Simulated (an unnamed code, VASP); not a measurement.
# Timings for KH5Te: r²SCAN

The system is a crystal of composition KH5Te. A relaxation of cell and atoms at the r²SCAN+rVV10 level (7 atoms, 6×6×4 k mesh) needed 60 s in the unnamed code, on 4 threads of an Arm Neoverse N1.

Starting cell: 7 atoms, space group P4/mmm, edges of 3.637, 3.637 and 6.199 Å, angles of 90°, 11.71 Å³ per atom. Relaxation of cell and atoms, computed with the unnamed code. Further output: fields on a grid. Settings: plane waves to 500 eV with PAW; a 6×6×4 k mesh; no spin polarisation. r²SCAN+rVV10 took 60 s on 4 threads of an Arm Neoverse N1. Result: relaxed volume 11.75 Å³/atom, no gap.

Another cell: 7 atoms, space group P4/mmm, edges of 3.768, 3.768 and 5.433 Å, angles of 90°, 11.02 Å³ per atom. Single point with forces and stress, run with VASP 6.6.1. Settings: plane waves to 500 eV with PAW (H, K_sv, Te); a 6×6×4 k mesh; no spin polarisation; PBEsol. Result: no gap, pressure 0.0 GPa.

The r²SCAN+rVV10 run was launched with `dft run input.yaml --threads 4 --pin off --max-ram 4608MiB --backend cpu --events-out ev --progress --plain --runs-dir out`.

Times are wall-clock times, each measured once on a shared host, where other jobs can slow it. The unnamed code was a development build of December 2026, and later builds may differ in speed. The results hold for the settings shown, and need not be converged.
